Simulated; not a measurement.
# What LDA and CCSD(T) cost for PH3O2

PH3O2 (SMILES OPO) has 6 atoms, and is taken here as neutral and with spin multiplicity 1. A run at the CCSD(T)/def2-TZVPP level (146 basis functions) took 11 s, on 2 threads of an AMD EPYC 7B13 (Zen 3). Every run below took under a minute.

Neighbour distances: P–O 1.63 to 1.65 Å, P–H 1.43 Å, O–H 0.96 Å. Single points, run with an electronic-structure code. Each one ran with 2 threads of an AMD EPYC 7B13 (Zen 3).

| Method | Basis | Energy (hartree) | Correlation energy (hartree) | HOMO–LUMO gap (eV) | Dipole (D) | Wall time | Notes |
| --- | --- | --- | --- | --- | --- | --- | --- |
| LDA | def2-TZVPP (146 functions) | −491.37462 | – | 5.00 | – | 0.60 s |  |
| revPBE-D4 | def2-TZVPP (146 functions) | −493.61587 | – | 5.15 | – | 0.95 s |  |
| B97M-V | def2-TZVPP (146 functions) | −493.58296 | – | 5.66 | – | 3.2 s |  |
| r²SCAN-D4 | def2-TZVPP (146 functions) | −493.62057 | – | 5.75 | 1.17 | 1.9 s | also forces |
| HSE06-D4 | def2-TZVPP (146 functions) | −493.41918 | – | 6.50 | – | 1.2 s |  |
| PBE0-D4 | def2-TZVPP (146 functions) | −493.43290 | – | 7.28 | – | 1.1 s |  |
| ωB97X-V | def2-TZVPP (146 functions) | −493.61441 | – | 11.71 | – | 3.0 s |  |
| B2PLYP | def2-TZVPP (146 functions) | −493.50221 | – | – | – | 2.1 s | 7 frozen orbitals |
| MP2 | def2-QZVPP (274 functions) | −493.03636 | −0.68797 | – | – | 6.0 s | 7 frozen orbitals |
| RPA@PBE | def2-TZVPP (146 functions) | −493.29203 | −1.00451 | – | – | 1.8 s | 7 frozen orbitals |
| CCSD(T) | def2-TZVPP (146 functions) | −493.00879 | −0.67854 | – | – | 11 s | 7 frozen orbitals |

With matching settings and hardware, B2PLYP/def2-TZVPP took about 0.64 times as long as B97M-V/def2-TZVPP, RPA@PBE/def2-TZVPP about 0.56 times and CCSD(T)/def2-TZVPP about 3.3 times. A ratio under one can come from fewer iterations or a quieter host. No ratio to B97M-V/def2-TZVPP is drawn for MP2/def2-QZVPP, since the runs differ in settings.

The CCSD(T)/def2-TZVPP run was launched with `dft run in.yaml --threads 2 --pin off --events-out ev --progress --plain --max-ram 4352MiB`.

Times are wall-clock times, each measured once on a host shared with other jobs, which makes it rough. The times of the program are those of a development build of December 2026. Unless noted, its times include a search for a lower state from other starts. The results hold for the settings shown, and need not be converged.
